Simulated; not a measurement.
# How long does r²SCAN take for CaTiV2Cl?

The system is a crystal of composition CaTiV2Cl. A run at the r²SCAN level (5 atoms, 10×10×4 k mesh) took 2.3 min, on 1 thread of an AMD EPYC 9R45 (Zen 5). Every run below took under five minutes.

Cell: 5 atoms, space group P4mm, edges of 3.235, 3.235 and 9.284 Å, angles of 90°, 19.43 Å³ per atom. Single points with forces, stress, bands on a path, DOS, Bader charges, populations and fields on a grid, run with an electronic-structure code. Settings: a 10×10×4 k mesh; spin-polarised. Each run used 1 thread of an AMD EPYC 9R45 (Zen 5).
- PBE (plane waves to 420 eV with PAW; started from an earlier run): 60 s; no gap, pressure 0.0 GPa, largest force 0.003 eV/Å, net moment 0.29 μB
- r²SCAN (plane waves to 500 eV with PAW): 2.3 min; no gap, pressure 1.8 GPa, largest force 0.312 eV/Å, net moment 1.13 μB

No ratio is drawn from the two times, since the runs differ in settings.

The r²SCAN run was launched with `dft run input.yaml --threads 1 --pin off --max-ram 2560MiB --backend cpu --events-out ev --progress --plain --runs-dir out`.

Each time is the wall time of a single run on a host shared with other jobs, which makes it rough. The times of the program are those of a development build of December 2026. With spin, its times can include a search for a lower state. Some runs may not have reached the lowest state. The results hold for the settings shown, and need not be converged.
